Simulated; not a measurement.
What r²SCAN and CCSD(T) cost for C5H7FO2S

C5H7FO2S (SMILES C=C(F)S(=O)C=C(C)O) has 16 atoms, and is taken here as neutral and with spin multiplicity 1. A run at the CCSD(T)/def2-SVP level (165 basis functions) needed 1.7 min, on 2 threads of an Intel Xeon Platinum 8375C (Ice Lake).

Neighbour distances include: S–O 1.52 Å, C–S 1.80 to 1.85 Å, C–F 1.34 Å, C–O 1.36 Å. Single points, run with an electronic-structure code. Hardware for each run: 2 threads of an Intel Xeon Platinum 8375C (Ice Lake).

Method   Basis                       Energy (hartree)  Correlation energy (hartree)  Wall time  Notes
MP2      def2-TZVPP (388 functions)  −841.91146        −1.72056                      23 s       13 frozen orbitals
CCSD(T)  def2-SVP (165 functions)    −840.97031        −1.47114                      1.7 min    13 frozen orbitals

No ratio is drawn from the two times, since the runs differ in settings.

Another geometry was used too. Neighbour distances include: S–O 1.48 Å, C–S 1.80 to 1.84 Å, C–F 1.34 Å, C–O 1.34 Å. Single point, computed with an electronic-structure code. Settings: def2-SVP (165 functions); no search from other starts. r²SCAN-D4 took 3.3 s on 2 threads of an Intel Xeon Platinum 8375C (Ice Lake). Result: energy −842.41701 hartree, HOMO–LUMO gap 4.59 eV.

The CCSD(T)/def2-SVP run was launched with:
    dft run input.yaml --threads 2 --pin off --max-ram 5220MiB --events-out events.jsonl --progress --plain --runs-dir runs

Each time is the wall time of a single run on a shared host, where other jobs can slow it. The program was a development build of December 2026, and later builds may differ in speed. Unless noted, its times include a search for a lower state from other starts. Results belong to these settings; their convergence is not shown here.
